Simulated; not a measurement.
# Timings for Sn2SeS: LDA, r²SCAN and more

The system is a crystal of composition Sn2SeS. A run at the r²SCAN level (8 atoms, 8×4×6 k mesh) needed 2.5 min, on 1 thread of an Intel Xeon Platinum 8375C (Ice Lake).

Starting cell: 8 atoms, space group Pmn2_1, edges of 11.214, 4.115 and 4.380 Å, angles of 90°, 25.26 Å³ per atom. Relaxations of cell and atoms, run with an electronic-structure code. Further output: fields on a grid. Settings: plane waves to 420 eV with PAW; a 4×8×8 k mesh; no spin polarisation.
- LDA: 2.7 min on 8 threads of an Arm Neoverse V2; relaxed volume 23.97 Å³/atom, gap 0.59 eV
- PBEsol: 5.9 min on 4 threads of an Arm Neoverse V2; relaxed volume 24.71 Å³/atom, gap 0.66 eV

No cost ratio is given, since the runs differ in hardware.

Another cell: 8 atoms, space group Pmn2_1, edges of 4.114, 11.609 and 4.529 Å, angles of 90°, 27.04 Å³ per atom. Single point with forces and stress, run with an electronic-structure code. Settings: plane waves to 500 eV with PAW; an 8×4×6 k mesh; no spin polarisation. r²SCAN took 2.5 min on 1 thread of an Intel Xeon Platinum 8375C (Ice Lake). Result: gap 1.11 eV, pressure −1.2 GPa, largest force 0.228 eV/Å.

The r²SCAN run was launched with `dft run input.yaml --threads 1 --pin off --max-ram 2560MiB --backend cpu --events-out ev --progress --plain --runs-dir out`.

Each time is the wall time of a single run on a host shared with other jobs, which makes it rough. The program was a development build of December 2026, and later builds may differ in speed. Gaps are read on the k mesh, which can miss the band edges. The results hold for the settings shown, and need not be converged.
